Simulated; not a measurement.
# Timings for Ga49N47: PBE, HSE06 and more

The system is a supercell of composition Ga49N47 with a charge of −1 per cell. A run at the HSE06 level (96 atoms, 1×1×1 shifted k mesh) needed 2.3 min, on one NVIDIA H100 GPU and 4 threads of an AMD EPYC 7R13 (Zen 3), building on an earlier run. Every run below took under five minutes.

Cell: 96 atoms, edges of 11.150, 11.150 and 10.487 Å, angles of 90°, 90° and 120°, 11.76 Å³ per atom. Single points with forces, run with an electronic-structure code. Settings: a 1×1×1 shifted k mesh; spin-polarised; total moment held. Each run used one NVIDIA H100 GPU and 4 threads of an AMD EPYC 7R13 (Zen 3).

| Method | Basis | Gap (eV) | Largest force (eV/Å) | Net moment (μB) | Wall time | Notes |
| --- | --- | --- | --- | --- | --- | --- |
| PBE | PAW (an earlier set), 420 eV | 0.41 | 0.018 | 1.00 | 3.7 s | started from an earlier run |
| r²SCAN | PAW (an earlier set), 500 eV | 0.65 | 0.130 | 1.00 | 7.6 s |  |
| HSE06 | PAW (an earlier set), 420 eV | 1.13 | 0.155 | 1.00 | 2.3 min | started from an earlier run; also populations, field gradients and analysis of states |

No ratio to PBE is drawn for r²SCAN or HSE06, since the runs differ in settings. From PBE to HSE06 the gap goes from 0.41 to 1.13 eV.

Times are wall-clock times, each measured once on a shared host, where other jobs can slow it. Other jobs may have used the GPU too. The program was a development build of December 2026, and later builds may differ in speed. With spin, its times can include a search for a lower state. Gaps lie between the cell's highest filled and lowest empty level on the k mesh. Results belong to these settings; their convergence is not shown here.
